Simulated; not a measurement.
# Timings for Ca2Cl2: PBE, CCSD(T) and more

Ca2Cl2 has 4 atoms, and is taken here with a charge of +1 and with spin multiplicity 2. A run at the CCSD(T)/def2-TZVPP level (156 basis functions) finished in 1.8 min, on 4 threads of an Arm Neoverse V1, building on an earlier run. Every run below took under five minutes.

Neighbour distances: Ca–Ca 3.77 Å, Ca–Cl 2.59 Å. Single points, computed with an electronic-structure code. Settings: unrestricted; no search from other starts. Hardware for each run: 4 threads of an Arm Neoverse V1.

| Method | Basis | Energy (hartree) | Correlation energy (hartree) | Wall time | Notes |
| --- | --- | --- | --- | --- | --- |
| PBE-D4 | def2-TZVP (146 functions) | −2274.77933 | – | 3.0 s | started from an earlier run |
| revPBE-D4 | def2-TZVP (146 functions) | −2275.22587 | – | 2.9 s | started from an earlier run |
| B97M-V | def2-TZVP (146 functions) | −2275.02725 | – | 12 s | started from an earlier run |
| r²SCAN-D4 | def2-TZVP (146 functions) | −2275.46698 | – | 9.0 s | started from an earlier run |
| HF | 6-31G (80 functions) | −2272.41838 | – | 1.3 s |  |
| B3LYP-D4 | 6-31G (80 functions) | −2275.51219 | – | 2.6 s |  |
| PBE0-D4 | def2-TZVP (146 functions) | −2274.94164 | – | 4.6 s | started from an earlier run |
| ωB97X-V | def2-TZVP (146 functions) | −2275.26642 | – | 20 s | started from an earlier run |
| B2PLYP | def2-TZVP (146 functions) | −2275.03590 | – | 6.0 s | 20 frozen orbitals; started from an earlier run |
| MP2 | def2-TZVP (146 functions) | −2273.33046 | −0.75645 | 3.0 s | 20 frozen orbitals; started from an earlier run |
| RPA@PBE | def2-TZVP (146 functions) | −2273.75213 | −1.23698 | 4.5 s | 20 frozen orbitals; started from an earlier run |
| CCSD(T) | def2-TZVPP (156 functions) | −2273.42689 | −0.85267 | 1.8 min | 20 frozen orbitals; started from an earlier run |

On like hardware and at like settings, B3LYP-D4/6-31G took about 2.0 times as long as HF/6-31G. No ratio to HF/6-31G is drawn for the other higher levels, since the runs differ in settings. The T1 diagnostic reaches 0.060, so coupled cluster is less dependable here than usual.

The CCSD(T)/def2-TZVPP run was launched with `dft run in.yaml --threads 4 --pin off --events-out ev --progress --plain --max-ram 3916MiB`.

Times are wall-clock times, each measured once on a host shared with other jobs, which makes it rough. The program was a development build of December 2026, and later builds may differ in speed. The results hold for the settings shown, and need not be converged.
